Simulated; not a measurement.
# ScSiH3OCl2: results and run times by method

ScSiH3OCl2 (SMILES [SiH3][O][Sc]([Cl])[Cl]) has 8 atoms, and is taken here as neutral and with spin multiplicity 3, which need not be its ground state. A run at the CCSD(T)/def2-SVP level (114 basis functions) needed 49 s, on 2 threads of an Intel Xeon 6975P-C (Granite Rapids). Every run below took under five minutes.

Neighbour distances: Sc–Cl 2.31 to 2.46 Å, Sc–O 2.02 Å, Si–O 1.68 Å, Si–H 1.49 Å. Single points, run with an electronic-structure code. Settings: unrestricted. Each run used 2 threads of an Intel Xeon 6975P-C (Granite Rapids).
- MP2 (def2-TZVPP, 263 functions; 21 frozen orbitals): 73 s; energy −2045.51656 hartree, correlation energy −0.96975 hartree
- CCSD(T) (def2-SVP, 114 functions; 21 frozen orbitals): 49 s; energy −2044.73887 hartree, correlation energy −0.80433 hartree

No ratio is drawn from the two times, since the runs differ in settings. The T1 diagnostic reaches 0.055, so coupled cluster is less dependable here than usual.

Another geometry was used too. Neighbour distances: Sc–Cl 2.28 Å, Sc–O 1.96 Å, Si–O 1.57 Å, Si–H 1.47 to 1.49 Å. Single point, computed with an electronic-structure code. Settings: def2-SVP (114 functions); unrestricted; no search from other starts. r²SCAN-D4 took 4.2 s on 2 threads of an Intel Xeon 6975P-C (Granite Rapids). Result: energy −2047.06278 hartree.

The CCSD(T)/def2-SVP run was launched with `dft run input.yaml --threads 2 --pin off --max-ram 5220MiB --events-out events.jsonl --progress --plain --runs-dir runs`.

Times are wall-clock times, each measured once on a host shared with other jobs, which makes it rough. The program was a development build of December 2026, and later builds may differ in speed. Unless noted, its times include a search for a lower state from other starts. The results hold for the settings shown, and need not be converged.
